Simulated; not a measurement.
# The cost of calculations on C4H6

C4H6 has 10 atoms, and is taken here with a charge of −1 and with spin multiplicity 2. A run at the BCCD(T)/def2-mTZVP level (94 basis functions) finished in 4.8 min, on 2 threads of an AMD EPYC 7R13 (Zen 3). Every run below took under five minutes.

Neighbour distances: C–C 1.48 to 1.49 Å, C–H 1.08 to 1.09 Å. Single points, computed with an electronic-structure code. Each run used 4 threads of an Arm Neoverse V1.

| Method | Basis | Energy (hartree) | Wall time | Notes |
| --- | --- | --- | --- | --- |
| r²SCANh | def2-mTZVP (94 functions) | −155.76547 | 22 s | restricted open-shell |
| B2GP-PLYP | def2-mTZVPP (106 functions) | −155.60857 | 29 s | 4 frozen orbitals; unrestricted |

No cost ratio is given, since the runs differ in settings.

Another geometry was used too. Neighbour distances: C–C 1.49 to 1.53 Å, C–H 1.01 to 1.14 Å. The geometry need not be a minimum. Single point, computed with an electronic-structure code. Settings: def2-mTZVP (94 functions); unrestricted; scalar-relativistic. BCCD(T) (4 frozen orbitals) took 4.8 min on 2 threads of an AMD EPYC 7R13 (Zen 3). Result: energy −155.40780 hartree, correlation energy −0.61995 hartree.

The T1 diagnostic reaches 0.060, so coupled cluster is less dependable here than usual.

The BCCD(T)/def2-mTZVP run was launched with `dft run in.yaml --threads 2 --pin off --events-out ev --progress --plain --max-ram 32768MiB --backend cpu`.

Each time is the wall time of a single run on a host shared with other jobs, which makes it rough. The times of the program are those of a development build of December 2026. Unless noted, its times include a search for a lower state from other starts. The results hold for the settings shown, and need not be converged.
